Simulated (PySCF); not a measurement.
# Timings for GeNH3Cl4: PBE, CCSD(T) and more

GeNH3Cl4 has 9 atoms, and is taken here as neutral and with spin multiplicity 1. A run at the CCSD(T)/def2-SVP level (133 basis functions) needed 69 s in PySCF, on 4 threads of an Intel Xeon 6975P-C (Granite Rapids). Every run below took under five minutes.

Neighbour distances: Ge–Cl 2.10 to 2.15 Å, Ge–N 1.92 Å, N–H 1.02 to 1.16 Å. No bond of normal length joins GeNH3Cl3 and Cl, which come within 1.69 Å. Single points, computed with PySCF 2.14.0. Settings: density fitting. Each run used 4 threads of an Intel Xeon 6975P-C (Granite Rapids).
- B2PLYP (def2-TZVPP, 289 functions; 30 frozen orbitals): 12 s; energy −3973.65998 hartree
- MP2 (def2-TZVPP, 289 functions; 30 frozen orbitals): 4.8 s; energy −3971.02249 hartree, correlation energy −1.24459 hartree
- CCSD(T) (def2-SVP, 133 functions; 30 frozen orbitals): 69 s; energy −3969.82495 hartree, correlation energy −1.01921 hartree

At the same numerical settings on the same kind of machine, MP2/def2-TZVPP took about 0.41 times as long as B2PLYP/def2-TZVPP. A ratio under one can come from fewer iterations or a quieter host. No ratio to B2PLYP/def2-TZVPP is drawn for CCSD(T)/def2-SVP, since the runs differ in settings.

Neighbour distances: Ge–Cl 2.10 to 2.15 Å, Ge–N 1.92 Å, N–H 1.02 to 1.16 Å. No bond of normal length joins GeNH3Cl3 and Cl, which come within 1.69 Å. The geometry comes from a search for a transition state. Single points, computed with PySCF 2.14.0. Settings: def2-TZVPP (289 functions); density fitting. Each one ran with 2 threads of an Intel Xeon Platinum 8375C (Ice Lake).
- PBE-D4: 49 s; energy −3973.47391 hartree, HOMO–LUMO gap 2.83 eV, dipole 5.13 D
- r²SCAN-D4: 84 s; energy −3974.44140 hartree, HOMO–LUMO gap 3.36 eV, dipole 5.31 D
- B3LYP-D4: 37 s; energy −3974.71192 hartree, HOMO–LUMO gap 4.52 eV, dipole 5.33 D

With matching settings and hardware, r²SCAN-D4 took about 1.7 times as long as PBE-D4, and B3LYP-D4 about 0.75 times. A ratio under one can come from fewer iterations or a quieter host.

The CCSD(T)/def2-SVP run was launched with `python input.py`.

Each time is the wall time of a single run on a host shared with other jobs, which makes it rough. Results belong to these settings; their convergence is not shown here.
